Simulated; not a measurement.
SnHCl2: results and run times by method

SnHCl2 has 4 atoms, and is taken here with a charge of +1 and with spin multiplicity 1. A run at the CCSD(T)/def2-TZVPP level (148 basis functions) took 28 s, on 2 threads of an Arm Neoverse V1. Every run below took under a minute.

Neighbour distances: Sn–Cl 2.68 Å, Cl–Cl 1.98 Å, Sn–H 1.76 Å. Single points, run with an electronic-structure code. Settings: def2-TZVPP (148 functions); core potential. Each one ran with 2 threads of an Arm Neoverse V1.

Method     Energy (hartree)  Correlation energy (hartree)  HOMO–LUMO gap (eV)  Wall time  Notes
PBE-D4     −1134.64006       –                             –                   1.5 s
r²SCAN-D4  −1135.02105       –                             –                   3.6 s
B3LYP-D4   −1135.11921       –                             –                   2.5 s
PBE0-D4    −1134.71145       –                             4.45                2.4 s
ωB97M-V    −1134.91119       –                             –                   8.0 s
CCSD(T)    −1133.38149       −0.72953                      –                   28 s       14 frozen orbitals

At the same numerical settings on the same kind of machine, r²SCAN-D4 took about 2.5 times as long as PBE-D4, ωB97M-V about 5.5 times and CCSD(T) about 19 times.

The CCSD(T) run was launched with:
    dft run in.yaml --threads 2 --pin off --events-out ev --progress --plain --max-ram 4352MiB

Times are wall-clock times, each measured once on a host shared with other jobs, which makes it rough. The times of the program are those of a development build of December 2026. Unless noted, its times include a search for a lower state from other starts. The results hold for the settings shown, and need not be converged.
